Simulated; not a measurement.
# Timings for C11H11W: PBE, MP2 and more

C11H11W has 23 atoms, and is taken here as neutral and with spin multiplicity 2. A run at the MP2/def2-SVP level (241 basis functions) finished in 35 s, on 4 threads of an Intel Xeon at 2.5 GHz, building on an earlier run. Every run below took under five minutes.

Neighbour distances: W–C 2.24 to 2.32 Å, C–C 1.44 Å, C–H 1.10 Å. Single points, computed with an electronic-structure code. Settings: unrestricted; no search from other starts; core potential; started from an earlier run. Hardware for each run: 4 threads of an Intel Xeon at 2.5 GHz.

| Method | Basis | Energy (hartree) | Correlation energy (hartree) | Dipole (D) | Wall time | Notes |
| --- | --- | --- | --- | --- | --- | --- |
| PBE-D4 | def2-TZVP (447 functions) | −492.56901 | – | 0.76 | 44 s | also forces |
| r²SCAN-D4 | def2-TZVP (447 functions) | −492.84994 | – | – | 72 s |  |
| HF | def2-TZVP (447 functions) | −489.44895 | – | – | 91 s |  |
| PBE0-D4 | def2-TZVP (447 functions) | −492.56265 | – | – | 86 s |  |
| PBE-QIDH | def2-TZVP (447 functions) | −492.35600 | – | – | 2.9 min | 11 frozen orbitals |
| MP2 | def2-SVP (241 functions) | −490.84190 | −1.87094 | – | 35 s | 11 frozen orbitals |

No ratio to PBE-D4/def2-TZVP is drawn for the higher levels, since the runs differ in settings. ⟨S²⟩ of the unrestricted determinant reaches 0.90, against 0.75 for a pure spin state.

The MP2/def2-SVP run was launched with `dft run in.yaml --threads 4 --pin off --events-out ev --progress --plain --max-ram 6963MiB`.

Times are wall-clock times, each measured once on a host shared with other jobs, which makes it rough. The times of the program are those of a development build of December 2026. Results belong to these settings; their convergence is not shown here.
